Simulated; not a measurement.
# The cost of calculations on C4H9ClSi2

C4H9ClSi2 (SMILES CC1=CC([SiH3])[SiH]1Cl) has 16 atoms, and is taken here as neutral and with spin multiplicity 1. A run at the r²SCAN-D4/def2-SVP level (155 basis functions) took 3.3 s, on 4 threads of an Arm Neoverse V1. Every run below took under ten seconds.

Neighbour distances include: Si–Cl 2.02 Å, Si–C 1.89 to 1.93 Å, C–C 1.34 to 1.51 Å, Si–H 1.46 to 1.47 Å. Single points, run with an electronic-structure code. Each one ran with 4 threads of an Arm Neoverse V1.
- r²SCAN-D4 (def2-SVP, 155 functions; no search from other starts): 3.3 s; energy −1196.42180 hartree
- HF (STO-3G, 56 functions): 0.28 s; energy −1180.68403 hartree

No cost ratio is given, since the runs differ in settings.

The r²SCAN-D4/def2-SVP run was launched with `dft run input.yaml --threads 4 --pin off --max-ram 7830MiB --events-out events.jsonl --progress --plain --runs-dir runs`.

Times are wall-clock times, each measured once on a host shared with other jobs, which makes it rough. The times of the program are those of a development build of December 2026. Unless noted, its times include a search for a lower state from other starts. Results belong to these settings; their convergence is not shown here.
